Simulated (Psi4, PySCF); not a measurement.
Timings for C3H3F: PBE, MP3 and more

C3H3F has 7 atoms, and is taken here with a charge of +1 and with spin multiplicity 2. A run at the MP3/aug-cc-pVDZ level (119 basis functions) took 53 s in Psi4, on 1 thread of an Intel Xeon at 2.6 GHz (Ice Lake).

Neighbour distances: C–F 1.32 Å, C–C 1.35 to 1.38 Å, C–H 1.07 to 1.08 Å. Single points, computed with Psi4 1.11. Settings: aug-cc-pVDZ (119 functions); unrestricted.

Method      Energy (hartree)  Correlation energy (hartree)  Wall time  Hardware                                               Notes
PBE         −215.29017        –                             1.7 min    1 thread, Intel Xeon Platinum 8259CL (Cascade Lake)    also forces
HF          −214.30707        –                             26 s       1 thread, Intel Xeon Platinum 8259CL (Cascade Lake)    also forces
B3LYP       −215.53475        –                             49 s       1 thread, Intel Xeon Platinum 8488C (Sapphire Rapids)
DSD-PBEP86  −215.12421        –                             75 s       1 thread, Intel Xeon at 2.6 GHz (Ice Lake)             4 frozen orbitals; density fitting for correlation
MP2         −214.85532        −0.54825                      25 s       1 thread, Intel Xeon Platinum 8259CL (Cascade Lake)    4 frozen orbitals
MP3         −214.87960        −0.57253                      53 s       1 thread, Intel Xeon at 2.6 GHz (Ice Lake)             4 frozen orbitals

No ratio to PBE is drawn for the higher levels, since the runs differ in hardware or settings. ⟨S²⟩ of the unrestricted determinant reaches 0.95, against 0.75 for a pure spin state.

The geometry is the same as above. Single point, computed with PySCF 2.14.0. Settings: cc-pV(T+d)Z (162 functions); unrestricted. r²SCAN result: energy −215.48142 hartree.

The MP3/aug-cc-pVDZ run was launched with:
    python job.py

Each time is the wall time of a single run on a shared host, where other jobs can slow it. The results hold for the settings shown, and need not be converged.
